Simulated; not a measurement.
GaNCl: results and run times by method

GaNCl has 3 atoms, and is taken here as neutral and with spin multiplicity 4, which need not be its ground state. A run at the CCSDT(Q)/cc-pVDZ level (59 basis functions) needed 40 s, on 1 thread of an Arm Neoverse V2. Every run below took under a minute.

Neighbour distances: Ga–Cl 2.10 Å, Ga–N 1.76 Å. Single points, computed with an electronic-structure code. Each run used 1 thread of an Arm Neoverse V2.

Method          Basis                   Energy (hartree)  Correlation energy (hartree)  Dipole (D)  Wall time  Notes
PBE             cc-pVDZ (59 functions)  −2439.08747       –                             –           3.3 s      unrestricted
revPBE          cc-pVDZ (59 functions)  −2439.39140       –                             –           3.3 s      unrestricted
r²SCAN          cc-pVDZ (59 functions)  −2439.56120       –                             0.89        12 s       unrestricted; also forces
HF              cc-pVDZ (59 functions)  −2437.07892       –                             –           1.6 s      unrestricted
B3LYP           cc-pVDZ (59 functions)  −2439.69378       –                             –           2.6 s      unrestricted
PBE0            cc-pVDZ (59 functions)  −2439.16627       –                             0.96        3.1 s      unrestricted; also forces
ωB97X-V         cc-pVDZ (59 functions)  −2439.35617       –                             –           8.0 s      unrestricted
B2PLYP          cc-pVDZ (59 functions)  −2439.01769       –                             –           3.6 s      20 frozen orbitals; unrestricted
MP2             STO-3G (32 functions)   −2409.22066       −0.03196                      –           7.5 s      20 frozen orbitals; unrestricted
RPA@PBE         cc-pVDZ (59 functions)  −2437.52457       −0.48992                      –           4.4 s      20 frozen orbitals; unrestricted
SC-NEVPT2(5,8)  6-31G (51 functions)    −2436.85101       –                             –           9.5 s      frozen core; restricted open-shell
CCSD(T)         cc-pVDZ (59 functions)  −2437.39635       −0.31743                      –           9.0 s      20 frozen orbitals; unrestricted; also forces
CCSDT(Q)        cc-pVDZ (59 functions)  −2437.39842       −0.31948                      –           40 s       20 frozen orbitals; unrestricted

No ratio to PBE/cc-pVDZ is drawn for the higher levels, because of different settings or searches for a lower state. ⟨S²⟩ of the unrestricted determinant reaches 4.69, against 3.75 for a pure spin state. CCSDT(Q)/cc-pVDZ lies 2.07 millihartree below CCSD(T)/cc-pVDZ.

The CCSDT(Q)/cc-pVDZ run was launched with:
    dft run in.yaml --threads 1 --pin off --events-out ev --progress --plain --max-ram 2393MiB

Times are wall-clock times, each measured once on a shared host, where other jobs can slow it. The program was a development build of December 2026, and later builds may differ in speed. Unless noted, its times include a search for a lower state from other starts. The results hold for the settings shown, and need not be converged.
